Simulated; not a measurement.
# Timings for CH7BGeSi: HF and r²SCAN

CH7BGeSi has 11 atoms, and is taken here as neutral and with spin multiplicity 1. A run at the r²SCAN-D4/def2-SVP level (113 basis functions) took 1.0 s, on 2 threads of an Intel Xeon 6975P-C (Granite Rapids). Every run below took under ten seconds.

Neighbour distances include: Ge–C 1.98 Å, B–C 1.38 Å, Ge–H 1.64 Å, Si–H 1.46 to 1.47 Å. No bond of normal length joins CH3BGe and SiH4, which come within 2.89 Å. Single points, computed with an electronic-structure code. Each run used 2 threads of an Intel Xeon 6975P-C (Granite Rapids).

| Method | Basis | Energy (hartree) | HOMO–LUMO gap (eV) | Wall time | Notes |
| --- | --- | --- | --- | --- | --- |
| r²SCAN-D4 | def2-SVP (113 functions) | −2433.07727 | 3.24 | 1.0 s | no search from other starts |
| HF | STO-3G (44 functions) | −2403.04876 | – | 0.16 s |  |

No cost ratio is given, since the runs differ in settings.

The r²SCAN-D4/def2-SVP run was launched with `dft run input.yaml --threads 2 --pin off --max-ram 4350MiB --events-out events.jsonl --progress --plain --runs-dir runs`.

Times are wall-clock times, each measured once on a host shared with other jobs, which makes it rough. The program was a development build of December 2026, and later builds may differ in speed. Unless noted, its times include a search for a lower state from other starts. Results belong to these settings; their convergence is not shown here.
